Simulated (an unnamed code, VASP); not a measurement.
# What PBE and r²SCAN cost for Ta2Sn

The system is a crystal of composition Ta2Sn. A relaxation of cell and atoms at the r²SCAN level (3 atoms, 6×6×4 k mesh) finished in 54 min in VASP, with 1 MPI rank on an AMD EPYC 7R13 (Zen 3).

Starting cell: 3 atoms, space group P-3m1, edges of 3.426, 3.426 and 5.443 Å, angles of 90°, 90° and 120°, 18.44 Å³ per atom. Relaxation of cell and atoms, computed with VASP 6.6.1. Settings: plane waves to 600 eV with PAW (Sn_d, Ta_pv); a 6×6×4 k mesh; no spin polarisation. r²SCAN took 54 min with 1 MPI rank on an AMD EPYC 7R13 (Zen 3). Result: relaxed volume 20.30 Å³/atom, no gap.

The time of r²SCAN includes a first step with PBE, which took 27 s. A busy host probably lengthened the run of r²SCAN.

Starting cell: 3 atoms, space group P-3m1, edges of 4.635, 4.635 and 3.242 Å, angles of 90°, 90° and 120°, 20.10 Å³ per atom. Relaxation of cell and atoms, run with the unnamed code. Settings: plane waves to 420 eV with PAW; a 6×6×6 k mesh; no spin polarisation; PBE. Result: relaxed volume 19.39 Å³/atom, no gap.

Each step of the r²SCAN run was launched with `mpirun -np 1 vasp_std > vasp.out`.

Times are wall-clock times, each measured once on a shared host, where other jobs can slow it. The unnamed code was a development build of December 2026. The results hold for the settings shown, and need not be converged.
